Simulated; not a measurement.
# CdSi47C48: results and run times by method

The system is a supercell of composition CdSi47C48 with a charge of +2 per cell. A run at the HSE06 level (96 atoms, 1×1×1 shifted k mesh) finished in 2.0 min, on 8 threads of an Intel Xeon 6975P-C (Granite Rapids), building on an earlier run. Every run below took under five minutes.

Cell: 96 atoms, edges of 10.718, 10.718 and 10.129 Å, angles of 90°, 90° and 120°, 10.50 Å³ per atom. Single points with forces, run with an electronic-structure code. Settings: no spin polarisation. Hardware for each run: 8 threads of an Intel Xeon 6975P-C (Granite Rapids).
- PBE (plane waves to 420 eV with PAW (an earlier set); 2×2×2 shifted mesh; started from an earlier run; also populations and analysis of states): 22 s; gap 0.03 eV, largest force 0.269 eV/Å
- r²SCAN (plane waves to 500 eV with PAW (an earlier set); 1×1×1 shifted mesh): 16 s; gap 0.11 eV, largest force 0.064 eV/Å
- HSE06 (plane waves to 420 eV with PAW (an earlier set); 1×1×1 shifted mesh; started from an earlier run; also populations and analysis of states): 2.0 min; largest force 0.307 eV/Å

No ratio to PBE is drawn for r²SCAN or HSE06, since the runs differ in settings. At one k point in this cell, the results of HSE06 may be off.

The HSE06 run was launched with `dft run input.yaml --threads 8 --pin off --max-ram 19783MiB --backend cpu --events-out ev --progress --plain --runs-dir out`.

Each time is the wall time of a single run on a shared host, where other jobs can slow it. The times of the program are those of a development build of December 2026. Gaps lie between the cell's highest filled and lowest empty level on the k mesh. The results hold for the settings shown, and need not be converged.
